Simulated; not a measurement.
# How long does r²SCAN take for OsBi?

The system is a crystal of composition OsBi. A run at the r²SCAN level (2 atoms, 10×10×10 k mesh) finished in 7.1 s, on 2 threads of an Arm Neoverse V1. Every run below took under ten seconds.

Cell: 2 atoms, space group F-43m, edges of 4.337 Å, angles of 60°, 28.84 Å³ per atom. Single points with forces and stress, computed with an electronic-structure code. Settings: no spin polarisation. Hardware for each run: 2 threads of an Arm Neoverse V1.
- PBE (plane waves to 420 eV with PAW; 6×6×6 mesh): 1.2 s; no gap, pressure 0.0 GPa
- r²SCAN (plane waves to 500 eV with PAW; 10×10×10 mesh): 7.1 s; no gap, pressure −2.3 GPa

No ratio is drawn from the two times, since the runs differ in settings.

The r²SCAN run was launched with `dft run input.yaml --threads 2 --pin off --max-ram 2662MiB --backend cpu --events-out ev --progress --plain --runs-dir out`.

Each time is the wall time of a single run on a host shared with other jobs, which makes it rough. The program was a development build of December 2026, and later builds may differ in speed. Results belong to these settings; their convergence is not shown here.
